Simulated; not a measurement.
# How long does PBE0 take for CH5BSb?

CH5BSb has 8 atoms, and is taken here as neutral and with spin multiplicity 2. A run at the PBE0/def2-TZVPD level (175 basis functions) took 17 s, on 1 thread of an Intel Xeon at 2.5 GHz (Skylake/Cascade Lake). Every run below took under a minute.

Neighbour distances: B–Sb 2.21 Å, B–C 1.54 Å, Sb–H 1.71 to 1.72 Å, C–H 1.10 to 1.11 Å. Single points, run with an electronic-structure code. Settings: def2-TZVP (142 functions); unrestricted; core potential. Each one ran with 1 thread of an Arm Neoverse V2.
- PBE: 5.4 s; energy −306.03383 hartree
- HF: 5.7 s; energy −304.66538 hartree

No cost ratio is given, because of searches for a lower state.

Another geometry was used too. Neighbour distances: B–Sb 2.23 Å, B–C 1.49 Å, Sb–H 1.75 Å, C–H 1.12 Å. Single point, computed with an electronic-structure code. Settings: def2-TZVPD (175 functions); unrestricted; no search from other starts; core potential. PBE0 took 17 s on 1 thread of an Intel Xeon at 2.5 GHz (Skylake/Cascade Lake). Result: energy −306.04128 hartree.

The PBE0/def2-TZVPD run was launched with `dft run input.yaml --threads 1 --pin off --max-ram 2610MiB --events-out events.jsonl --progress --plain --runs-dir runs`.

Each time is the wall time of a single run on a host shared with other jobs, which makes it rough. The times of the program are those of a development build of December 2026. Unless noted, its times include a search for a lower state from other starts. The results hold for the settings shown, and need not be converged.
